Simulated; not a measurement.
# How long does r²SCAN take for MnSiO?

The system is a crystal of composition MnSiO. A run at the r²SCAN level (6 atoms, 12×12×4 k mesh) needed 1.8 min, on 1 thread of an Intel Xeon at 2.7 GHz. Every run below took under five minutes.

Cell: 6 atoms, space group P6_3mc, edges of 3.005, 3.005 and 9.086 Å, angles of 90°, 90° and 120°, 11.84 Å³ per atom. Single points with forces, stress and populations, computed with an electronic-structure code. Settings: a 12×12×4 k mesh; spin-polarised. Each one ran with 1 thread of an Intel Xeon at 2.7 GHz.

| Method | Basis | Gap (eV) | Pressure (GPa) | Largest force (eV/Å) | Net moment (μB) | Wall time | Notes |
| --- | --- | --- | --- | --- | --- | --- | --- |
| PBE | PAW, 420 eV | none | 0.0 | 0.007 | 6.02 | 2.6 min | started from an earlier run; also bands on a path, DOS and Bader charges |
| r²SCAN | PAW, 500 eV | none | −0.5 | 0.765 | 6.53 | 1.8 min |  |

No cost ratio is given, since the runs differ in settings.

The r²SCAN run was launched with `dft run input.yaml --threads 1 --pin off --max-ram 2560MiB --backend cpu --events-out ev --progress --plain --runs-dir out`.

Each time is the wall time of a single run on a shared host, where other jobs can slow it. The times of the program are those of a development build of December 2026. With spin, its times can include a search for a lower state. Some runs may not have reached the lowest state. Results belong to these settings; their convergence is not shown here.
